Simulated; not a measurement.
# How long does CCSD(T) take for CHGeO2?

CHGeO2 (SMILES [O-][C]1=[GeH][O]1) has 5 atoms, and is taken here with a charge of −1 and with spin multiplicity 1. A run at the CCSD(T)/def2-SVPD level (112 basis functions) finished in 4.5 s, on 2 threads of an AMD EPYC 9B45 (Zen 5). Every run below took under ten seconds.

Neighbour distances: Ge–O 2.11 Å, Ge–C 2.00 Å, C–O 1.22 to 1.30 Å, Ge–H 1.61 Å. Single points, computed with an electronic-structure code. Each run used 2 threads of an AMD EPYC 9B45 (Zen 5).

| Method | Basis | Energy (hartree) | Correlation energy (hartree) | HOMO–LUMO gap (eV) | Wall time | Notes |
| --- | --- | --- | --- | --- | --- | --- |
| PBE0 | def2-TZVPD (180 functions) | −2265.81674 | – | 4.21 | 1.5 s | also forces |
| MP2 | def2-TZVPPD (188 functions) | −2264.51013 | −0.88183 | – | 1.4 s | 12 frozen orbitals |
| CCSD(T) | def2-SVPD (112 functions) | −2263.93468 | −0.78696 | – | 4.5 s | 12 frozen orbitals |

No ratio to PBE0/def2-TZVPD is drawn for MP2/def2-TZVPPD or CCSD(T)/def2-SVPD, since the runs differ in settings.

Another geometry was used too. Neighbour distances: Ge–O 2.04 Å, Ge–C 1.93 Å, C–O 1.22 to 1.30 Å, Ge–H 1.75 Å. Single point, run with an electronic-structure code. Settings: def2-SVPD (112 functions); no search from other starts. r²SCAN-D4 took 1.3 s on 2 threads of an AMD EPYC 9B45 (Zen 5). Result: energy −2265.71023 hartree.

The CCSD(T)/def2-SVPD run was launched with `dft run input.yaml --threads 2 --pin off --max-ram 4350MiB --events-out events.jsonl --progress --plain --runs-dir runs`.

Each time is the wall time of a single run on a shared host, where other jobs can slow it. The times of the program are those of a development build of December 2026. Unless noted, its times include a search for a lower state from other starts. Results belong to these settings; their convergence is not shown here.
